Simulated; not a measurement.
# Timings for C5H7NO2: r²SCAN, CCSD(T) and more

C5H7NO2 (SMILES COc1cc(O)c[nH]1) has 15 atoms, and is taken here as neutral and with spin multiplicity 1. A run at the CCSD(T)/def2-SVP level (147 basis functions) needed 60 s, on 2 threads of an Intel Xeon Platinum 8375C (Ice Lake).

Neighbour distances include: C–O 1.34 to 1.40 Å, C–N 1.35 to 1.39 Å, C–C 1.38 to 1.43 Å, O–H 0.96 Å. Single points, computed with an electronic-structure code. Hardware for each run: 2 threads of an Intel Xeon Platinum 8375C (Ice Lake).

| Method | Basis | Energy (hartree) | Correlation energy (hartree) | Wall time | Notes |
| --- | --- | --- | --- | --- | --- |
| MP2 | def2-TZVPP (346 functions) | −399.18349 | −1.47778 | 20 s | 8 frozen orbitals |
| CCSD(T) | def2-SVP (147 functions) | −398.52760 | −1.27912 | 60 s | 8 frozen orbitals |

No cost ratio is given, since the runs differ in settings.

Another geometry was used too. Neighbour distances include: C–O 1.36 to 1.41 Å, C–N 1.35 to 1.38 Å, C–C 1.37 to 1.42 Å, O–H 0.96 Å. Single point, computed with an electronic-structure code. Settings: def2-SVP (147 functions); no search from other starts. r²SCAN-D4 took 2.9 s on 2 threads of an Intel Xeon Platinum 8375C (Ice Lake). Result: energy −399.39641 hartree, HOMO–LUMO gap 5.28 eV.

The CCSD(T)/def2-SVP run was launched with `dft run input.yaml --threads 2 --pin off --max-ram 5220MiB --events-out events.jsonl --progress --plain --runs-dir runs`.

Times are wall-clock times, each measured once on a shared host, where other jobs can slow it. The program was a development build of December 2026, and later builds may differ in speed. Unless noted, its times include a search for a lower state from other starts. Results belong to these settings; their convergence is not shown here.
